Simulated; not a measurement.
NbS at 10 levels of theory: results, times and hardware

NbS has 2 atoms, and is taken here as neutral and with spin multiplicity 8, which need not be its ground state. A run at the CCSDT(Q)/def2-TZVPP level (98 basis functions) finished in 33 s, on one NVIDIA H100 GPU and 2 threads of an AMD EPYC 7R13 (Zen 3). Every run below took under a minute.

Neighbour distances: Nb–S 2.38 Å. Single points, computed with an electronic-structure code. Settings: def2-TZVPP (98 functions); unrestricted; core potential.

Method    Energy (hartree)  Correlation energy (hartree)  Wall time  Hardware                                            Notes
PBE       −454.77999        –                             12 s       1 × NVIDIA H100 + 2 threads, AMD EPYC 7R13 (Zen 3)
r²SCAN    −454.94267        –                             5.0 s      1 × NVIDIA H100 + 2 threads, AMD EPYC 7R13 (Zen 3)
HF        −453.79843        –                             9.5 s      1 thread, AMD EPYC 7R13 (Zen 3)
B3LYP     −454.96274        –                             4.2 s      1 × NVIDIA H100 + 2 threads, AMD EPYC 7R13 (Zen 3)
PBE0      −454.79145        –                             3.6 s      1 × NVIDIA H100 + 2 threads, AMD EPYC 7R13 (Zen 3)
ωB97M-V   −454.81632        –                             9.5 s      1 × NVIDIA H100 + 2 threads, AMD EPYC 7R13 (Zen 3)
PBE-QIDH  −454.54384        –                             6.0 s      1 × NVIDIA H100 + 2 threads, AMD EPYC 7R13 (Zen 3)  9 frozen orbitals
RPA@PBE   −454.17408        −0.40117                      13 s       1 × NVIDIA H100 + 2 threads, AMD EPYC 7R13 (Zen 3)  9 frozen orbitals
CCSD(T)   −454.02630        −0.22786                      23 s       1 × NVIDIA H100 + 2 threads, AMD EPYC 7R13 (Zen 3)  9 frozen orbitals
CCSDT(Q)  −454.02813        −0.22968                      33 s       1 × NVIDIA H100 + 2 threads, AMD EPYC 7R13 (Zen 3)  9 frozen orbitals

No ratio to PBE is drawn for the higher levels, because of searches for a lower state. CCSDT(Q) lies 1.83 millihartree below CCSD(T).

The CCSDT(Q) run was launched with:
    dft run in.yaml --threads 2 --pin off --events-out ev --progress --plain --max-ram 15360MiB --backend cuda --devices 0, --max-vram 18GiB

Times are wall-clock times, each measured once on a shared host, where other jobs can slow it. Other jobs may have used the GPU too. The program was a development build of December 2026, and later builds may differ in speed. Unless noted, its times include a search for a lower state from other starts. The results hold for the settings shown, and need not be converged.
